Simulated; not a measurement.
# C2H7NO2Si: results and run times by method

C2H7NO2Si (SMILES C=C[Si](N)(O)O) has 13 atoms, and is taken here as neutral and with spin multiplicity 1. A run at the CCSD(T)/def2-TZVPP level (295 basis functions) needed 26 s, on one NVIDIA H100 GPU and 2 threads of an AMD EPYC 7R13 (Zen 3). Every run below took under a minute.

Neighbour distances include: Si–O 1.64 to 1.65 Å, Si–N 1.71 Å, Si–C 1.85 Å, C–C 1.33 Å. Single points, computed with an electronic-structure code. Hardware for each run: one NVIDIA H100 GPU and 2 threads of an AMD EPYC 7R13 (Zen 3).

| Method | Basis | Energy (hartree) | Correlation energy (hartree) | HOMO–LUMO gap (eV) | Dipole (D) | Wall time | Notes |
| --- | --- | --- | --- | --- | --- | --- | --- |
| PBE-D4 | def2-TZVPP (295 functions) | −574.90430 | – | 4.71 | 1.89 | 4.5 s | also forces |
| r²SCAN-D4 | def2-TZVPP (295 functions) | −575.20840 | – | 5.24 | 1.94 | 4.7 s | also forces |
| B3LYP-D4 | def2-TZVPP (295 functions) | −575.42594 | – | 6.75 | 1.94 | 4.8 s | also forces |
| PBE0-D4 | def2-TZVPP (295 functions) | −574.94606 | – | 7.22 | – | 4.2 s |  |
| ωB97X-V | def2-TZVPP (295 functions) | −575.24404 | – | 11.98 | – | 5.5 s |  |
| B2PLYP | def2-TZVPP (295 functions) | −575.05532 | – | – | – | 4.5 s | 10 frozen orbitals |
| MP2 | def2-QZVPP (565 functions) | −574.43725 | −1.21865 | – | – | 6.0 s | 10 frozen orbitals |
| CCSD(T) | def2-TZVPP (295 functions) | −574.40869 | −1.21328 | – | – | 26 s | 10 frozen orbitals |

No ratio to PBE-D4/def2-TZVPP is drawn for the higher levels, because of different settings or a GPU on a shared host.

The CCSD(T)/def2-TZVPP run was launched with `dft run in.yaml --threads 2 --pin off --events-out ev --progress --plain --max-ram 22528MiB --backend cuda --devices 0, --max-vram 18GiB`.

Each time is the wall time of a single run on a host shared with other jobs, which makes it rough. Other jobs may have used the GPU too. The program was a development build of December 2026, and later builds may differ in speed. Unless noted, its times include a search for a lower state from other starts. Results belong to these settings; their convergence is not shown here.
